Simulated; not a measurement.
# Timings for C3H8BrGa: HF and r²SCAN

C3H8BrGa (SMILES C1[CH2][GaH2-][Br+]C1) has 13 atoms, and is taken here as neutral and with spin multiplicity 1. A run at the r²SCAN-D4/def2-SVP level (146 basis functions) needed 3.9 s, on 2 threads of an AMD EPYC 7R43 (Zen 3).

Neighbour distances include: Ga–Br 2.60 Å, C–Br 1.99 Å, Ga–C 2.05 Å, C–C 1.51 to 1.53 Å. Single points, computed with an electronic-structure code. Each run used 2 threads of an AMD EPYC 7R43 (Zen 3).

| Method | Basis | Energy (hartree) | Wall time | Notes |
| --- | --- | --- | --- | --- |
| r²SCAN-D4 | def2-SVP (146 functions) | −4617.40013 | 3.9 s | no search from other starts |
| HF | STO-3G (59 functions) | −4562.44133 | 0.73 s |  |

No ratio is drawn from the two times, since the runs differ in settings.

The r²SCAN-D4/def2-SVP run was launched with `dft run input.yaml --threads 2 --pin off --max-ram 4350MiB --events-out events.jsonl --progress --plain --runs-dir runs`.

Times are wall-clock times, each measured once on a shared host, where other jobs can slow it. The program was a development build of December 2026, and later builds may differ in speed. Unless noted, its times include a search for a lower state from other starts. The results hold for the settings shown, and need not be converged.
